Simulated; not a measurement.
# GeAsH at 14 levels of theory: results, times and hardware

GeAsH has 3 atoms, and is taken here as neutral and with spin multiplicity 1. A run at the CCSDT(Q)/cc-pVTZ level (100 basis functions) took 61 s, on 1 thread of an Arm Neoverse V1. Every run below took under five minutes.

Neighbour distances: Ge–As 2.09 Å, Ge–H 1.53 Å. The geometry need not be a minimum. Single points, computed with an electronic-structure code.

| Method | Basis | Energy (hartree) | Correlation energy (hartree) | Wall time | Hardware | Notes |
| --- | --- | --- | --- | --- | --- | --- |
| PBE | cc-pVTZ (100 functions) | −4312.87696 | – | 3.8 s | 1 thread, Arm Neoverse V1 | unrestricted |
| r²SCAN | cc-pVTZ (100 functions) | −4313.50368 | – | 12 s | 1 thread, Arm Neoverse V1 | unrestricted |
| HF | cc-pVTZ (100 functions) | −4310.19102 | – | 11 s | 1 thread, Arm Neoverse V1 | unrestricted |
| B3LYP | cc-pVTZ (100 functions) | −4313.61317 | – | 7.0 s | 1 thread, Arm Neoverse V1 | unrestricted |
| HSE06 | cc-pVTZ (100 functions) | −4312.98927 | – | 8.5 s | 1 thread, Arm Neoverse V1 | unrestricted |
| ωB97M-V | cc-pVTZ (100 functions) | −4313.27513 | – | 38 s | 1 thread, Arm Neoverse V1 | unrestricted |
| B2PLYP | cc-pVTZ (100 functions) | −4312.70226 | – | 20 s | 1 thread, Arm Neoverse V1 | 28 frozen orbitals; unrestricted |
| MP2 | cc-pVDZ (59 functions) | −4310.29103 | −0.25326 | 8.0 s | 1 thread, AMD EPYC | no frozen orbitals; also forces |
| RPA@PBE | cc-pVTZ (100 functions) | −4310.55582 | −0.41568 | 6.5 s | 1 thread, Arm Neoverse V1 | 28 frozen orbitals; unrestricted |
| SC-NEVPT2(4,9) | 6-31G (60 functions) | −4346.62307 | – | 42 s | 1 thread, Arm Neoverse V1 | frozen core; scalar-relativistic |
| CCSD(T) | cc-pVTZ (100 functions) | −4310.45486 | −0.27270 | 3.4 s | 1 thread, Arm Neoverse V1 | 28 frozen orbitals |
| CCSDT | STO-3G (37 functions) | −4297.61198 | −0.10690 | 17 s | 1 thread, Arm Neoverse V1 | 18 frozen orbitals; unrestricted; scalar-relativistic; also forces |
| CCSDT(Q) | cc-pVTZ (100 functions) | −4310.45750 | −0.27533 | 61 s | 1 thread, Arm Neoverse V1 | 28 frozen orbitals |
| full CI | STO-3G (37 functions) | −4261.67596 | – | 0.72 s | 1 thread, Arm Neoverse V1 | 28 frozen orbitals |

On like hardware and at like settings, CCSDT(Q)/cc-pVTZ took about 18 times as long as CCSD(T)/cc-pVTZ. No ratio to CCSD(T)/cc-pVTZ is drawn for CCSDT/STO-3G or full CI/STO-3G, since the runs differ in settings. ⟨S²⟩ of the unrestricted determinant reaches 1.14, against 0.00 for a pure spin state. CCSDT(Q)/cc-pVTZ lies 2.64 millihartree below CCSD(T)/cc-pVTZ. The T1 diagnostic reaches 0.074, so coupled cluster is less dependable here than usual.

Another geometry was used too. Neighbour distances: Ge–As 2.43 Å, Ge–H 1.60 Å. Single points, computed with an electronic-structure code. Settings: cc-pVTZ (100 functions).

| Method | Energy (hartree) | Correlation energy (hartree) | Wall time | Hardware | Notes |
| --- | --- | --- | --- | --- | --- |
| PBE | −4312.84990 | – | 28 s | 1 thread, AMD EPYC 7R13 (Zen 3) | unrestricted |
| CCSDT(Q) | −4310.43169 | −0.26603 | 4.4 s | 1 × NVIDIA H100 + 2 threads, AMD EPYC 7R13 (Zen 3) | 28 frozen orbitals |

No ratio is drawn from the two times, since the runs differ in hardware and settings. ⟨S²⟩ of the unrestricted determinant reaches 0.42, against 0.00 for a pure spin state. The T1 diagnostic reaches 0.096, so coupled cluster is less dependable here than usual.

The CCSDT(Q)/cc-pVTZ (CPU) run was launched with `dft run in.yaml --threads 1 --pin off --events-out ev --progress --plain --max-ram 2393MiB`.

Times are wall-clock times, each measured once on a shared host, where other jobs can slow it. Other jobs may have used the GPU too. The times of the program are those of a development build of December 2026. Unless noted, its times include a search for a lower state from other starts. Results belong to these settings; their convergence is not shown here.
